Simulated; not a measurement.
# Timings for CH3AlFO: r²SCAN, CCSD(T) and more

CH3AlFO (SMILES [CH2+][O][AlH][F]) has 7 atoms, and is taken here with a charge of +1 and with spin multiplicity 1. A run at the CCSD(T)/def2-TZVP level (148 basis functions) took 89 s, on 1 thread of an AMD EPYC (Zen 3).

Neighbour distances include: Al–F 1.64 Å, Al–O 1.83 Å, C–O 1.23 Å, Al–H 1.54 Å. Single points, run with an electronic-structure code. Each run used 1 thread of an AMD EPYC (Zen 3).

| Method | Basis | Energy (hartree) | Correlation energy (hartree) | HOMO–LUMO gap (eV) | Wall time | Notes |
| --- | --- | --- | --- | --- | --- | --- |
| PBE0 | def2-TZVPD (187 functions) | −456.95948 | – | 6.70 | 17 s | also forces |
| CCSD(T) | def2-TZVP (148 functions) | −456.50035 | −0.72893 | – | 89 s | 8 frozen orbitals |

No ratio is drawn from the two times, since the runs differ in settings.

Another geometry was used too. Neighbour distances include: Al–F 1.62 Å, Al–O 1.80 Å, C–O 1.22 Å, Al–H 1.48 Å. Single point, run with an electronic-structure code. Settings: def2-SVP (75 functions); no search from other starts. r²SCAN-D4 took 4.8 s on 1 thread of an AMD EPYC (Zen 3). Result: energy −456.82068 hartree.

The CCSD(T)/def2-TZVP run was launched with `dft run input.yaml --threads 1 --pin off --max-ram 2610MiB --events-out events.jsonl --progress --plain --runs-dir runs`.

Times are wall-clock times, each measured once on a shared host, where other jobs can slow it. The times of the program are those of a development build of December 2026. Unless noted, its times include a search for a lower state from other starts. Results belong to these settings; their convergence is not shown here.
